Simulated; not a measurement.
# Na8Cl8: results and run times by method

Na8Cl8 has 16 atoms, and is taken here as neutral and with spin multiplicity 1. A run at the MP2/def2-SVP level (264 basis functions) took 18 s, on 4 threads of an Arm Neoverse V2, building on an earlier run.

Neighbour distances: Na–Cl 2.63 to 2.78 Å, Na–Na 3.40 to 3.75 Å. Single points, computed with an electronic-structure code. Settings: no search from other starts. Each run used 4 threads of an Arm Neoverse V2.

| Method | Basis | Energy (hartree) | Correlation energy (hartree) | HOMO–LUMO gap (eV) | Wall time | Notes |
| --- | --- | --- | --- | --- | --- | --- |
| PBE-D4 | def2-SVP (264 functions) | −4976.96940 | – | 5.00 | 16 s | started from an earlier run; also forces |
| r²SCAN-D4 | def2-SVP (264 functions) | −4979.00683 | – | 6.00 | 41 s | started from an earlier run; also forces |
| HF | STO-3G (144 functions) | −4916.95636 | – | 19.87 | 2.2 s |  |
| PBE0-D4 | def2-SVP (264 functions) | −4977.42376 | – | 6.99 | 22 s | started from an earlier run |
| MP2 | def2-SVP (264 functions) | −4971.53297 | −1.17020 | – | 18 s | 48 frozen orbitals; started from an earlier run |

No ratio to PBE-D4/def2-SVP is drawn for r²SCAN-D4/def2-SVP, PBE0-D4/def2-SVP or MP2/def2-SVP, because of different settings or a start from an earlier run.

The MP2/def2-SVP run was launched with `dft run in.yaml --threads 4 --pin off --events-out ev --progress --plain --max-ram 6963MiB`.

Times are wall-clock times, each measured once on a host shared with other jobs, which makes it rough. The times of the program are those of a development build of December 2026. The results hold for the settings shown, and need not be converged.
